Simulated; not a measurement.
# How long does CCSD(T) take for C6H5ClSi?

C6H5ClSi (SMILES C#CC1=C[SiH](Cl)C=C1) has 13 atoms, and is taken here as neutral and with spin multiplicity 1. A run at the CCSD(T)/def2-SVP level (145 basis functions) took 56 s, on 2 threads of an Arm Neoverse V2. Every run below took under a minute.

Neighbour distances include: Si–Cl 2.08 Å, Si–C 1.87 Å, C–C 1.22 to 1.50 Å, Si–H 1.49 Å. Single points, run with an electronic-structure code. Each one ran with 2 threads of an Arm Neoverse V2.

| Method | Basis | Energy (hartree) | Correlation energy (hartree) | Wall time | Notes |
| --- | --- | --- | --- | --- | --- |
| MP2 | def2-TZVPP (340 functions) | −979.83983 | −1.22291 | 26 s | 16 frozen orbitals |
| CCSD(T) | def2-SVP (145 functions) | −979.18673 | −1.08635 | 56 s | 16 frozen orbitals |

No cost ratio is given, since the runs differ in settings.

Another geometry was used too. Neighbour distances include: Si–Cl 2.02 Å, Si–C 1.88 to 1.89 Å, C–C 1.20 to 1.47 Å, Si–H 1.46 Å. Single point, computed with an electronic-structure code. Settings: def2-SVP (145 functions); no search from other starts. r²SCAN-D4 took 3.6 s on 2 threads of an Arm Neoverse V2. Result: energy −980.68595 hartree, HOMO–LUMO gap 3.02 eV.

The CCSD(T)/def2-SVP run was launched with `dft run input.yaml --threads 2 --pin off --max-ram 5220MiB --events-out events.jsonl --progress --plain --runs-dir runs`.

Each time is the wall time of a single run on a shared host, where other jobs can slow it. The times of the program are those of a development build of December 2026. Unless noted, its times include a search for a lower state from other starts. The results hold for the settings shown, and need not be converged.
